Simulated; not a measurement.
# Timings for GaSiH4OCl: HF and r²SCAN

GaSiH4OCl has 8 atoms, and is taken here as neutral and with spin multiplicity 1. A run at the r²SCAN-D4/def2-SVP level (102 basis functions) finished in 3.3 s, on 2 threads of an AMD EPYC 7R43 (Zen 3). Every run below took under ten seconds.

Neighbour distances include: Ga–Cl 2.75 Å, Ga–Si 2.58 Å, Ga–O 2.08 Å, Si–O 1.86 Å. Single points, run with an electronic-structure code. Hardware for each run: 2 threads of an AMD EPYC 7R43 (Zen 3).

| Method | Basis | Energy (hartree) | Wall time | Notes |
| --- | --- | --- | --- | --- |
| r²SCAN-D4 | def2-SVP (102 functions) | −2751.52829 | 3.3 s | no search from other starts |
| HF | STO-3G (45 functions) | −2717.10963 | 2.6 s |  |

No cost ratio is given, since the runs differ in settings.

The r²SCAN-D4/def2-SVP run was launched with `dft run input.yaml --threads 2 --pin off --max-ram 4350MiB --events-out events.jsonl --progress --plain --runs-dir runs`.

Each time is the wall time of a single run on a shared host, where other jobs can slow it. The times of the program are those of a development build of December 2026. Unless noted, its times include a search for a lower state from other starts. Results belong to these settings; their convergence is not shown here.
